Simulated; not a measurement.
# How long does CCSD(T) take for C4H15GeNSi?

C4H15GeNSi (SMILES CC(C)(C)[N]([SiH3])[GeH3]) has 22 atoms, and is taken here as neutral and with spin multiplicity 1. A run at the CCSD(T)/def2-TZVPP level (455 basis functions) needed 18 s, on one NVIDIA H100 GPU and 4 threads of an AMD EPYC 7R13 (Zen 3). Every run below took under a minute.

Neighbour distances include: Ge–N 1.85 Å, Si–N 1.73 Å, C–N 1.48 Å, C–C 1.53 Å. Single points, computed with an electronic-structure code. Hardware for each run: one NVIDIA H100 GPU and 4 threads of an AMD EPYC 7R13 (Zen 3).

| Method | Basis | Energy (hartree) | Correlation energy (hartree) | HOMO–LUMO gap (eV) | Dipole (D) | Wall time | Notes |
| --- | --- | --- | --- | --- | --- | --- | --- |
| LDA | def2-TZVPP (455 functions) | −2576.48840 | – | 4.74 | – | 3.1 s |  |
| BLYP-D4 | def2-TZVPP (455 functions) | −2582.76473 | – | 4.96 | – | 3.9 s |  |
| B97M-V | def2-TZVPP (455 functions) | −2582.34889 | – | 5.52 | – | 3.6 s |  |
| r²SCAN-D4 | def2-TZVPP (455 functions) | −2582.64342 | – | 5.54 | 1.40 | 5.5 s | also forces |
| HF | def2-SVPD (282 functions) | −2578.46797 | – | – | 1.33 | 2.6 s | also forces |
| HSE06-D4 | def2-TZVPP (455 functions) | −2582.15175 | – | 6.28 | – | 3.4 s |  |
| PBE0-D4 | def2-TZVPP (455 functions) | −2582.17317 | – | 7.05 | – | 3.0 s |  |
| r²SCAN0-D4 | def2-TZVPP (455 functions) | −2582.60607 | – | 7.46 | – | 2.5 s |  |
| B2PLYP | def2-TZVPP (455 functions) | −2582.11179 | – | – | – | 3.3 s | 19 frozen orbitals |
| MP2 | def2-QZVPP (894 functions) | −2580.77351 | −1.65339 | – | – | 8.5 s | 19 frozen orbitals |
| RPA@PBE | def2-TZVPP (455 functions) | −2581.18952 | −2.23008 | – | – | 4.3 s | 19 frozen orbitals |
| CCSD(T) | def2-TZVPP (455 functions) | −2580.51110 | −1.45258 | – | – | 18 s | 19 frozen orbitals |

No ratio to LDA/def2-TZVPP is drawn for the higher levels, because of different settings or a GPU on a shared host.

The CCSD(T)/def2-TZVPP run was launched with `dft run in.yaml --threads 4 --pin off --events-out ev --progress --plain --max-ram 66560MiB --backend cuda --devices 0, --max-vram 37GiB`.

Times are wall-clock times, each measured once on a shared host, where other jobs can slow it. Other jobs may have used the GPU too. The program was a development build of December 2026, and later builds may differ in speed. Unless noted, its times include a search for a lower state from other starts. Results belong to these settings; their convergence is not shown here.
